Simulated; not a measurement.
The cost of calculations on C3H4Mg

C3H4Mg has 8 atoms, and is taken here with a charge of +1 and with spin multiplicity 2. A run at the CCSD(T)/def2-TZVPP level (181 basis functions) needed 7.7 min, on 4 threads of an Arm Neoverse V1, building on an earlier run. Every run below took under ten minutes.

Neighbour distances: Mg–C 2.03 to 2.08 Å, C–C 1.23 Å, C–H 1.07 to 1.10 Å. Single points, computed with an electronic-structure code. Settings: unrestricted; no search from other starts; started from an earlier run. Each one ran with 4 threads of an Arm Neoverse V1.

Method     Basis                       Energy (hartree)  Correlation energy (hartree)  Wall time  Notes
PBE-D4     def2-TZVP (149 functions)   −316.16189        –                             7.5 s
r²SCAN-D4  def2-TZVP (149 functions)   −316.34339        –                             14 s
PBE0-D4    def2-TZVP (149 functions)   −316.18024        –                             13 s
CCSD(T)    def2-TZVPP (181 functions)  −315.91157        −0.69769                      7.7 min    4 frozen orbitals

No ratio to PBE-D4/def2-TZVP is drawn for r²SCAN-D4/def2-TZVP, PBE0-D4/def2-TZVP or CCSD(T)/def2-TZVPP, because of different settings or a start from an earlier run.

The CCSD(T)/def2-TZVPP run was launched with:
    dft run in.yaml --threads 4 --pin off --events-out ev --progress --plain --max-ram 3916MiB

Each time is the wall time of a single run on a shared host, where other jobs can slow it. The program was a development build of December 2026, and later builds may differ in speed. The results hold for the settings shown, and need not be converged.
